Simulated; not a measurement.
# How long does CCSD(T) take for Ni2H?

Ni2H has 3 atoms, and is taken here as neutral and with spin multiplicity 4, which need not be its ground state. A run at the CCSD(T)/def2-TZVPP level (142 basis functions) needed 2.3 min, on 4 threads of an Arm Neoverse N1, building on an earlier run. Every run below took under five minutes.

Neighbour distances: Ni–Ni 2.24 Å, Ni–H 1.50 Å. Single points, computed with an electronic-structure code. Settings: unrestricted; no search from other starts. Hardware for each run: 4 threads of an Arm Neoverse N1.

| Method | Basis | Energy (hartree) | Correlation energy (hartree) | Wall time | Notes |
| --- | --- | --- | --- | --- | --- |
| BLYP-D4 | def2-TZVP (96 functions) | −3017.41864 | – | 12 s | started from an earlier run |
| PBE-D4 | def2-TZVP (96 functions) | −3016.75110 | – | 11 s | started from an earlier run |
| r²SCAN-D4 | def2-TZVP (96 functions) | −3017.18200 | – | 32 s | started from an earlier run |
| HF | STO-3G (37 functions) | −2980.87570 | – | 1.8 s |  |
| BHLYP-D4 | def2-TZVP (96 functions) | −3017.08180 | – | 16 s | started from an earlier run |
| LC-ωPBE | def2-TZVP (96 functions) | −3016.77619 | – | 23 s | started from an earlier run |
| r²SCAN0-D4 | def2-TZVP (96 functions) | −3017.06510 | – | 21 s | started from an earlier run |
| MP2 | def2-TZVP (96 functions) | −3015.37547 | −1.18962 | 4.9 s | 10 frozen orbitals; started from an earlier run |
| RPA@PBE | def2-TZVP (96 functions) | −3015.69534 | −1.81278 | 9.5 s | 10 frozen orbitals; started from an earlier run |
| CCSD(T) | def2-TZVPP (142 functions) | −3015.62129 | −1.42880 | 2.3 min | 10 frozen orbitals; started from an earlier run |

No ratio to PBE-D4/def2-TZVP is drawn for the higher levels, because of different settings or a start from an earlier run. ⟨S²⟩ of the unrestricted determinant reaches 6.59, against 3.75 for a pure spin state. The T1 diagnostic reaches 0.068, so coupled cluster is less dependable here than usual.

The CCSD(T)/def2-TZVPP run was launched with `dft run in.yaml --threads 4 --pin off --events-out ev --progress --plain --max-ram 3916MiB`.

Times are wall-clock times, each measured once on a shared host, where other jobs can slow it. The times of the program are those of a development build of December 2026. Results belong to these settings; their convergence is not shown here.
